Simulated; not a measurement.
# How long does CCSD(T) take for SnGeH5Cl?

SnGeH5Cl (SMILES [Cl][GeH2][SnH3]) has 8 atoms, and is taken here as neutral and with spin multiplicity 1. A run at the CCSD(T)/def2-TZVPP level (210 basis functions) took 87 s, on 4 threads of an Arm Neoverse V2.

Neighbour distances: Sn–Ge 2.60 Å, Ge–Cl 2.17 Å, Sn–H 1.70 to 1.71 Å, Ge–H 1.54 Å. Single points, computed with an electronic-structure code. Settings: core potential. Each run used 4 threads of an Arm Neoverse V2.

| Method | Basis | Energy (hartree) | Correlation energy (hartree) | HOMO–LUMO gap (eV) | Dipole (D) | Wall time | Notes |
| --- | --- | --- | --- | --- | --- | --- | --- |
| LDA | def2-TZVPP (210 functions) | −2749.51794 | – | 4.98 | – | 0.90 s |  |
| BLYP-D4 | def2-TZVPP (210 functions) | −2754.54720 | – | 5.03 | – | 1.4 s |  |
| B97M-V | def2-TZVPP (210 functions) | −2754.05104 | – | 5.71 | – | 6.0 s |  |
| r²SCAN-D4 | def2-TZVPP (210 functions) | −2754.59166 | – | 5.67 | 2.06 | 3.5 s | also forces |
| HSE06-D4 | def2-TZVPP (210 functions) | −2754.13547 | – | 6.33 | – | 2.5 s |  |
| PBE0-D4 | def2-TZVPP (210 functions) | −2754.14542 | – | 7.08 | – | 2.2 s |  |
| r²SCAN0-D4 | def2-TZVPP (210 functions) | −2754.54354 | – | 7.41 | – | 3.8 s |  |
| PBE-QIDH | def2-TZVPP (210 functions) | −2753.53413 | – | – | – | 3.8 s | 18 frozen orbitals |
| MP2 | def2-QZVPP (391 functions) | −2752.51115 | −1.28073 | – | – | 11 s | 18 frozen orbitals |
| RPA@PBE | def2-TZVPP (210 functions) | −2752.35293 | −1.24210 | – | – | 3.4 s | 18 frozen orbitals |
| CCSD(T) | def2-TZVPP (210 functions) | −2752.01944 | −0.84583 | – | – | 87 s | 18 frozen orbitals |

At the same numerical settings on the same kind of machine, PBE-QIDH/def2-TZVPP took about 2.6 times as long as BLYP-D4/def2-TZVPP, RPA@PBE/def2-TZVPP about 2.4 times and CCSD(T)/def2-TZVPP about 60 times. No ratio to BLYP-D4/def2-TZVPP is drawn for r²SCAN-D4/def2-TZVPP or MP2/def2-QZVPP, since the runs differ in settings.

The CCSD(T)/def2-TZVPP run was launched with `dft run in.yaml --threads 4 --pin off --events-out ev --progress --plain --max-ram 10444MiB`.

Each time is the wall time of a single run on a shared host, where other jobs can slow it. The program was a development build of December 2026, and later builds may differ in speed. Unless noted, its times include a search for a lower state from other starts. Results belong to these settings; their convergence is not shown here.
